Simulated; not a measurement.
# In33P32: results and run times by method

The system is a supercell of composition In33P32 with a charge of +1 per cell. A run at the HSE06 level (65 atoms, 1×1×1 shifted k mesh) took 61 s, on one NVIDIA H100 GPU and 4 threads of an AMD EPYC 7R13 (Zen 3). Every run below took under five minutes.

Cell: 65 atoms, edges of 11.756 Å, angles of 90°, 25.00 Å³ per atom. Single points with forces, populations and analysis of states, run with an electronic-structure code. Settings: a 1×1×1 shifted k mesh; no spin polarisation; symmetry off.
- PBE (plane waves to 420 eV with PAW): 20 s on one NVIDIA H100 GPU and 2 threads of an AMD EPYC 7R13 (Zen 3); gap 1.00 eV, largest force 0.075 eV/Å
- r²SCAN (plane waves to 500 eV with PAW): 32 s on one NVIDIA H100 GPU and 2 threads of an AMD EPYC 7R13 (Zen 3); gap 1.19 eV, largest force 0.065 eV/Å
- HSE06 (plane waves to 420 eV with PAW): 61 s on one NVIDIA H100 GPU and 4 threads of an AMD EPYC 7R13 (Zen 3); gap 1.50 eV, largest force 0.090 eV/Å

No ratio to PBE is drawn for r²SCAN or HSE06, since the runs differ in hardware or settings. From PBE to HSE06 the gap goes from 1.00 to 1.50 eV.

The HSE06 run was launched with `dft run in.yaml --threads 4 --pin off --max-ram 61750MiB --runs-dir r --events-out ev --progress --plain --backend cuda --devices 0, --max-vram 37GiB`.

Each time is the wall time of a single run on a host shared with other jobs, which makes it rough. Other jobs may have used the GPU too. The program was a development build of December 2026, and later builds may differ in speed. Gaps lie between the cell's highest filled and lowest empty level on the k mesh. The results hold for the settings shown, and need not be converged.
